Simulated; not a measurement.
# Timings for C2H3LiMgO: HF and r²SCAN

C2H3LiMgO has 8 atoms, and is taken here as neutral and with spin multiplicity 1. A run at the r²SCAN-D4/def2-SVP level (84 basis functions) needed 1.5 s, on 2 threads of an Arm Neoverse V1.

Neighbour distances include: Mg–O 1.95 Å, Mg–C 2.20 to 2.21 Å, Li–Mg 2.67 Å, C–O 1.35 Å. Single points, run with an electronic-structure code. Hardware for each run: 2 threads of an Arm Neoverse V1.

| Method | Basis | Energy (hartree) | Wall time | Notes |
| --- | --- | --- | --- | --- |
| r²SCAN-D4 | def2-SVP (84 functions) | −360.53944 | 1.5 s | no search from other starts |
| HF | STO-3G (32 functions) | −354.87030 | 0.12 s |  |

No cost ratio is given, since the runs differ in settings.

The r²SCAN-D4/def2-SVP run was launched with `dft run input.yaml --threads 2 --pin off --max-ram 4350MiB --events-out events.jsonl --progress --plain --runs-dir runs`.

Times are wall-clock times, each measured once on a shared host, where other jobs can slow it. The program was a development build of December 2026, and later builds may differ in speed. Unless noted, its times include a search for a lower state from other starts. The results hold for the settings shown, and need not be converged.
